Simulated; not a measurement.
Cu4Te2: results and run times by method

Cu4Te2 has 6 atoms, and is taken here with a charge of +1 and with spin multiplicity 2. A run at the PBE-QIDH/def2-SVP level (176 basis functions) took 43 s, on 4 threads of an Arm Neoverse V2, building on an earlier run. Every run below took under a minute.

Neighbour distances: Cu–Te 2.47 to 2.79 Å, Cu–Cu 2.40 to 2.46 Å. Single points, run with an electronic-structure code. Settings: def2-SVP (176 functions); unrestricted; no search from other starts; core potential. Each run used 4 threads of an Arm Neoverse V2.

Method    Energy (hartree)  Wall time  Notes
PBE-D4    −7096.17719       12 s       started from an earlier run
PBE0-D4   −7096.20592       34 s
PBE-QIDH  −7094.33154       43 s       44 frozen orbitals; started from an earlier run

No ratio to PBE-D4 is drawn for PBE0-D4 or PBE-QIDH, because of different settings or a start from an earlier run.

The PBE-QIDH run was launched with:
    dft run in.yaml --threads 4 --pin off --events-out ev --progress --plain --max-ram 4787MiB

Each time is the wall time of a single run on a host shared with other jobs, which makes it rough. The program was a development build of December 2026, and later builds may differ in speed. The results hold for the settings shown, and need not be converged.
